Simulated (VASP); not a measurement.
# What PBE and r²SCAN cost for Al6O

The system is a crystal of composition Al6O. A run at the r²SCAN level (7 atoms, 12×12×2 k mesh) took 5.3 min in VASP, with 1 MPI rank on an Intel Xeon.

Cell: 7 atoms, space group P3m1, edges of 2.886, 2.886 and 14.488 Å, angles of 90°, 90° and 120°, 14.93 Å³ per atom. Single points with forces and stress, computed with VASP 6.6.1. Settings: a 12×12×2 k mesh; no spin polarisation.
- PBE (plane waves to 520 eV with PAW (Al, O)): 34 s with 1 MPI rank on an Intel Xeon 6975P-C (Granite Rapids); no gap, pressure −0.1 GPa, largest force 0.020 eV/Å
- r²SCAN (plane waves to 660 eV with PAW (Al, O)): 5.3 min with 1 MPI rank on an Intel Xeon; no gap, pressure −3.8 GPa, largest force 0.246 eV/Å

No ratio is drawn from the two times, since the runs differ in hardware and settings. The time of r²SCAN includes a first step with PBE, which took 55 s.

Each step of the r²SCAN run was launched with `mpirun -np 1 vasp_std > vasp.out`.

Times are wall-clock times, each measured once on a host shared with other jobs, which makes it rough. Results belong to these settings; their convergence is not shown here.
